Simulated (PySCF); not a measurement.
C4H5: results and run times by method

C4H5 (SMILES C#CC[CH2]) has 9 atoms, and is taken here as neutral and with spin multiplicity 2. A run at the B3LYP-D3(BJ)/def2-TZVP level (154 basis functions) needed 11 s in PySCF, on 1 thread of an Arm Neoverse N1. Every run below took under a minute.

Neighbour distances: C–C 1.21 to 1.50 Å, C–H 1.07 to 1.10 Å. Single points, run with PySCF 2.14.0 (with in-house routines). Settings: def2-TZVP (154 functions); unrestricted; density fitting. Hardware for each run: 1 thread of an Arm Neoverse N1.

Method            Energy (hartree)  Dipole (D)  Wall time
BLYP-D3(BJ)       −155.29116        0.46        15 s
BP86-D3(BJ)       −155.35304        0.48        16 s
M06-L             −155.32626        0.54        35 s
B3LYP-D3(BJ)      −155.36706        0.47        11 s
CAM-B3LYP-D3(BJ)  −155.26181        0.47        13 s
PBE0-D3(BJ)       −155.15765        0.50        11 s

On like hardware and at like settings, PBE0-D3(BJ) took about 0.72 times as long as BLYP-D3(BJ). A ratio under one can come from fewer iterations or a quieter host. No ratio to BLYP-D3(BJ) is drawn for M06-L, since the runs differ in settings.

Times are wall-clock times, each measured once on a host shared with other jobs, which makes it rough. The results hold for the settings shown, and need not be converged.
